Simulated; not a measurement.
What r²SCAN and CCSD(T) cost for SiNH2O

SiNH2O (SMILES [NH][SiH]=O) has 5 atoms, and is taken here as neutral and with spin multiplicity 2. A run at the CCSD(T)/def2-TZVP level (111 basis functions) took 42 s, on 1 thread of an Arm Neoverse V1. Every run below took under a minute.

Neighbour distances: Si–O 1.52 Å, Si–N 1.68 Å, Si–H 1.44 Å, N–H 1.01 Å. Single points, computed with an electronic-structure code. Settings: unrestricted. Hardware for each run: 1 thread of an Arm Neoverse V1.

Method     Basis                    Energy (hartree)  Wall time  Notes
r²SCAN-D4  def2-SVP (56 functions)  −420.31808        4.2 s      no search from other starts
HF         STO-3G (21 functions)    −414.25775        0.32 s

No cost ratio is given, since the runs differ in settings. ⟨S²⟩ of the unrestricted determinant reaches 1.22, against 0.75 for a pure spin state.

Another geometry was used too. Neighbour distances: Si–O 1.55 Å, Si–N 1.70 Å, Si–H 1.48 Å, N–H 1.02 Å. Single point, computed with an electronic-structure code. Settings: def2-TZVP (111 functions); unrestricted. CCSD(T) (7 frozen orbitals) took 42 s on 1 thread of an Arm Neoverse V1. Result: energy −420.00095 hartree, correlation energy −0.55636 hartree.

The CCSD(T)/def2-TZVP run was launched with:
    dft run input.yaml --threads 1 --pin off --max-ram 2610MiB --events-out events.jsonl --progress --plain --runs-dir runs

Times are wall-clock times, each measured once on a host shared with other jobs, which makes it rough. The times of the program are those of a development build of December 2026. Unless noted, its times include a search for a lower state from other starts. Results belong to these settings; their convergence is not shown here.
